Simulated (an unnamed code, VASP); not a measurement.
# SrRu2Si2 at 2 levels of theory: results, times and hardware

The system is a crystal of composition SrRu2Si2. A run at the HSE06 level (10 atoms, 2×2×2 k mesh) finished in 22 min in VASP, with 1 MPI rank on an AMD EPYC 7R13 (Zen 3).

Starting cell: 10 atoms, space group Fddd, edges of 6.005, 6.005 and 6.613 Å, angles of 105.3°, 105.3° and 114.7°, 18.88 Å³ per atom. Relaxation of cell and atoms, run with the unnamed code. Further output: DOS, Bader charges, populations and fields on a grid. Settings: plane waves to 420 eV with PAW; a 4×4×4 k mesh; no spin polarisation; started from an earlier run; PBE. Result: relaxed volume 19.60 Å³/atom, no gap.

The cell is the same as at the start above. Single point with forces, stress and fields on a grid, run with VASP 6.6.1. Settings: plane waves to 400 eV with PAW (Ru_pv, Si, Sr_sv); a 2×2×2 k mesh; no spin polarisation. HSE06 (PRECFOCK = Fast) took 22 min with 1 MPI rank on an AMD EPYC 7R13 (Zen 3). Result: no gap, pressure 3.3 GPa, largest force 0.971 eV/Å.

The forces show that the atoms are well away from equilibrium. The time of HSE06 includes a first step with PBE, which took 48 s. A busy host probably lengthened the run of HSE06.

Each step of the HSE06 run was launched with `mpirun -np 1 vasp_std > vasp.out`.

Each time is the wall time of a single run on a shared host, where other jobs can slow it. The unnamed code was a development build of December 2026. The 2×2×2 mesh is coarse, and a denser one would cost more. The results hold for the settings shown, and need not be converged.
